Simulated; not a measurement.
# What PBE and CCSD(T) cost for BSi2H3S

BSi2H3S has 7 atoms, and is taken here as neutral and with spin multiplicity 1. A run at the CCSD(T)/def2-TZVPP level (199 basis functions) needed 33 s, on 2 threads of an AMD EPYC 7B13 (Zen 3).

Neighbour distances include: Si–S 2.17 to 2.56 Å, Si–Si 2.32 Å, B–S 1.87 Å, B–Si 1.94 Å. Single points, run with an electronic-structure code. Settings: def2-TZVPP (199 functions). Each one ran with 2 threads of an AMD EPYC 7B13 (Zen 3).

| Method | Energy (hartree) | Correlation energy (hartree) | HOMO–LUMO gap (eV) | Wall time | Notes |
| --- | --- | --- | --- | --- | --- |
| PBE-D4 | −1003.35298 | – | – | 2.1 s |  |
| r²SCAN-D4 | −1003.75533 | – | – | 4.4 s |  |
| B3LYP-D4 | −1003.91925 | – | – | 2.6 s |  |
| PBE0-D4 | −1003.44116 | – | 4.40 | 2.8 s |  |
| ωB97M-V | −1003.77241 | – | – | 9.0 s |  |
| CCSD(T) | −1002.40763 | −0.57811 | – | 33 s | 16 frozen orbitals |

At the same numerical settings on the same kind of machine, r²SCAN-D4 took about 2.1 times as long as PBE-D4, ωB97M-V about 4.3 times and CCSD(T) about 15 times.

The CCSD(T) run was launched with `dft run in.yaml --threads 2 --pin off --events-out ev --progress --plain --max-ram 4352MiB`.

Each time is the wall time of a single run on a shared host, where other jobs can slow it. The program was a development build of December 2026, and later builds may differ in speed. Unless noted, its times include a search for a lower state from other starts. The results hold for the settings shown, and need not be converged.
